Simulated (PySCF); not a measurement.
# How long does PBE0 take for C4H4FN?

C4H4FN (SMILES C=CC(F)C#N) has 10 atoms, and is taken here as neutral and with spin multiplicity 1. An NMR calculation at the PBE0/pcSseg-1 level (122 basis functions) needed 6.9 s in PySCF, on 1 thread of an Arm Neoverse V2. Every run below took under a minute.

Neighbour distances: C–F 1.38 Å, C–N 1.14 Å, C–C 1.32 to 1.51 Å, C–H 1.08 to 1.10 Å. NMR calculations, computed with PySCF 2.14.0 (with in-house routines). Settings: density fitting. Each one ran with 1 thread of an Arm Neoverse V2.
- PW91 (6-311G**, 132 functions; also fields on a grid): 10 s; mean C shielding 69.7 ppm, mean H shielding 26.18 ppm, HOMO–LUMO gap 5.43 eV
- PBE0 (pcSseg-1, 122 functions; also field gradients): 6.9 s; mean C shielding 68.7 ppm, mean H shielding 25.84 ppm, HOMO–LUMO gap 7.67 eV

No ratio is drawn from the two times, since the runs differ in settings.

Each time is the wall time of a single run on a host shared with other jobs, which makes it rough. Results belong to these settings; their convergence is not shown here.
